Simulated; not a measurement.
# Timings for Hf2P2: PBE, RPA@PBE and more

Hf2P2 has 4 atoms, and is taken here as neutral and with spin multiplicity 3, which need not be its ground state. A run at the RPA@PBE/def2-TZVP level (154 basis functions) took 10 s, on 4 threads of an Arm Neoverse N1, building on an earlier run. Every run below took under a minute.

Neighbour distances: Hf–Hf 2.69 Å, Hf–P 2.44 Å. Single points, run with an electronic-structure code. Settings: def2-TZVP (154 functions); unrestricted; no search from other starts; core potential; started from an earlier run. Each one ran with 4 threads of an Arm Neoverse N1.

| Method | Energy (hartree) | Correlation energy (hartree) | Wall time | Notes |
| --- | --- | --- | --- | --- |
| PBE-D4 | −778.47552 | – | 6.0 s |  |
| B97M-V | −778.55786 | – | 23 s |  |
| r²SCAN-D4 | −778.71620 | – | 18 s |  |
| LC-ωPBE | −778.46684 | – | 21 s |  |
| PBE0-D4 | −778.44092 | – | 10 s |  |
| r²SCAN0-D4 | −778.60697 | – | 41 s |  |
| PBE-QIDH | −778.07163 | – | 33 s | 10 frozen orbitals |
| RPA@PBE | −777.58888 | −1.30636 | 10 s | 10 frozen orbitals |

No ratio to PBE-D4 is drawn for the higher levels, because of a start from an earlier run.

The RPA@PBE run was launched with `dft run in.yaml --threads 4 --pin off --events-out ev --progress --plain --max-ram 3916MiB`.

Each time is the wall time of a single run on a host shared with other jobs, which makes it rough. The times of the program are those of a development build of December 2026. Results belong to these settings; their convergence is not shown here.
